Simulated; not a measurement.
Ca2FeO3 at 2 levels of theory: results, times and hardware

The system is a crystal of composition Ca2FeO3. A run at the r²SCAN level (6 atoms, 12×12×6 k mesh) took 2.1 min, on 1 thread of an Intel Xeon at 2.7 GHz. Every run below took under five minutes.

Cell: 6 atoms, space group P-3m1, edges of 3.306, 3.306 and 7.923 Å, angles of 90°, 90° and 120°, 12.50 Å³ per atom. Single points with forces, stress and populations, run with an electronic-structure code. Settings: a 12×12×6 k mesh; spin-polarised. Each one ran with 1 thread of an Intel Xeon at 2.7 GHz.

Method  Basis        Gap (eV)  Pressure (GPa)  Net moment (μB)  Wall time  Notes
PBE     PAW, 420 eV  0.20      0.0             4.00             2.5 min    also bands on a path, DOS and Bader charges
r²SCAN  PAW, 500 eV  1.01      −2.6            4.00             2.1 min

No ratio is drawn from the two times, since the runs differ in settings.

The r²SCAN run was launched with:
    dft run input.yaml --threads 1 --pin off --max-ram 2560MiB --backend cpu --events-out ev --progress --plain --runs-dir out

Each time is the wall time of a single run on a shared host, where other jobs can slow it. The times of the program are those of a development build of December 2026. With spin, its times can include a search for a lower state. Gaps are read on the k mesh, which can miss the band edges. Some runs may not have reached the lowest state. Results belong to these settings; their convergence is not shown here.
